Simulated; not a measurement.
# C13H28MoO3 at 4 levels of theory: results, times and hardware

C13H28MoO3 has 45 atoms, and is taken here as neutral and with spin multiplicity 3, which need not be its ground state. A run at the HSE06-D4/def2-TZVP level (704 basis functions) needed 32 s, on one NVIDIA H100 GPU and 2 threads of an AMD EPYC 7R13 (Zen 3). Every run below took under a minute.

Neighbour distances include: Mo–O 1.88 Å, Mo–C 1.75 Å, C–O 1.44 Å, C–C 1.53 Å. Single points, run with an electronic-structure code. Settings: def2-TZVP (704 functions); unrestricted; no search from other starts; density fitting; core potential. Hardware for each run: one NVIDIA H100 GPU and 2 threads of an AMD EPYC 7R13 (Zen 3).
- PBE-D4 (started from an earlier run): 22 s; energy −805.50832 hartree
- r²SCAN-D4 (started from an earlier run): 42 s; energy −806.02024 hartree
- HSE06-D4: 32 s; energy −805.48361 hartree
- PBE0-D4: 49 s; energy −805.52933 hartree

No ratio to PBE-D4 is drawn for r²SCAN-D4, HSE06-D4 or PBE0-D4, because of different settings or a start from an earlier run.

The HSE06-D4 run was launched with `dft run in.yaml --threads 2 --pin off --events-out ev --progress --plain --max-ram 32768MiB --backend cuda --devices 0, --max-vram 18GiB`.

Times are wall-clock times, each measured once on a host shared with other jobs, which makes it rough. Other jobs may have used the GPU too. The program was a development build of December 2026, and later builds may differ in speed. Results belong to these settings; their convergence is not shown here.
